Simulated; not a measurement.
# Timings for GaSi2H3Cl: HF and r²SCAN

GaSi2H3Cl (SMILES [H].[SiH2][Si]1[Cl]->[Ga]1) has 7 atoms, and is taken here as neutral and with spin multiplicity 2. A run at the r²SCAN-D4/def2-SVP level (101 basis functions) needed 4.8 s, on 2 threads of an Intel Xeon Platinum 8259CL (Cascade Lake).

Neighbour distances include: Ga–Cl 2.52 Å, Ga–Si 2.64 Å, Si–Cl 2.34 Å, Si–Si 2.25 Å. No bond of normal length joins GaSi2H2Cl and H, which come within 2.21 Å. Single points, computed with an electronic-structure code. Settings: unrestricted. Each one ran with 2 threads of an Intel Xeon Platinum 8259CL (Cascade Lake).
- r²SCAN-D4 (def2-SVP, 101 functions; no search from other starts): 4.8 s; energy −2965.11701 hartree
- HF (STO-3G, 48 functions): 18 s; energy −2928.37610 hartree

No cost ratio is given, since the runs differ in settings. ⟨S²⟩ of the unrestricted determinant reaches 2.13, against 0.75 for a pure spin state.

The r²SCAN-D4/def2-SVP run was launched with `dft run input.yaml --threads 2 --pin off --max-ram 4350MiB --events-out events.jsonl --progress --plain --runs-dir runs`.

Each time is the wall time of a single run on a host shared with other jobs, which makes it rough. The program was a development build of December 2026, and later builds may differ in speed. Unless noted, its times include a search for a lower state from other starts. The results hold for the settings shown, and need not be converged.
